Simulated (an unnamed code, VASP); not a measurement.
# How long does HSE06 take for K2NaAlH6?

The system is a crystal of composition K2NaAlH6. A run at the HSE06 level (10 atoms, 4×4×4 k mesh) needed 42 s in the unnamed code, on 4 threads of an Intel Xeon Platinum 8175M (Skylake).

Cell: 10 atoms, space group Fm-3m, edges of 5.687 Å, angles of 60°, 13.01 Å³ per atom. Single points with forces and stress, computed with the unnamed code. Settings: no spin polarisation.

| Method | Basis | k mesh | Gap (eV) | Pressure (GPa) | Largest force (eV/Å) | Wall time | Hardware | Notes |
| --- | --- | --- | --- | --- | --- | --- | --- | --- |
| PBE | PAW, 420 eV | 6×6×6 | 2.45 | 1.0 | 0.056 | 2.2 s | 4 threads, Intel Xeon Platinum 8175M (Skylake) | also bands on a path |
| r²SCAN | PAW, 500 eV | 4×4×4 | 3.05 | 0.0 | 0.000 | 2.5 s | 2 threads, Arm Neoverse V2 |  |
| HSE06 | PAW, 420 eV | 4×4×4 | 3.49 | 0.3 | 0.006 | 42 s | 4 threads, Intel Xeon Platinum 8175M (Skylake) | also bands on a path and fields on a grid |
| PBE0 | PAW, 420 eV | 4×4×4 | 4.21 | 0.3 | 0.009 | 42 s | 4 threads, Intel Xeon Platinum 8175M (Skylake) | also bands on a path |
| dielectric-dependent PBE hybrid | PAW, 420 eV | 4×4×4 | 4.64 | 0.2 | 0.001 | 49 s | 4 threads, Intel Xeon Platinum 8175M (Skylake) | also bands on a path |

No ratio to PBE is drawn for the higher levels, since the runs differ in hardware or settings.

Starting cell: 10 atoms, space group Fm-3m, edges of 5.744 Å, angles of 60°, 13.40 Å³ per atom. Relaxations of cell and atoms, computed with VASP 6.6.1. Settings: a 6×6×6 k mesh; no spin polarisation.

| Method | Basis | Relaxed volume (Å³/atom) | Gap (eV) |
| --- | --- | --- | --- |
| LDA | PAW (Al, H, K_sv, Na_pv), 500 eV | 12.14 | 2.23 |
| r²SCAN | PAW (Al, H, K_sv, Na_pv), 550 eV | 12.97 | 3.08 |

The HSE06 run was launched with `dft run input.yaml --threads 4 --pin off --max-ram 7372MiB --backend cpu --events-out ev --progress --plain --runs-dir out`.

Each time is the wall time of a single run on a shared host, where other jobs can slow it. The times of the unnamed code are those of a development build of December 2026. Gaps are read on the k mesh, which can miss the band edges. The results hold for the settings shown, and need not be converged.
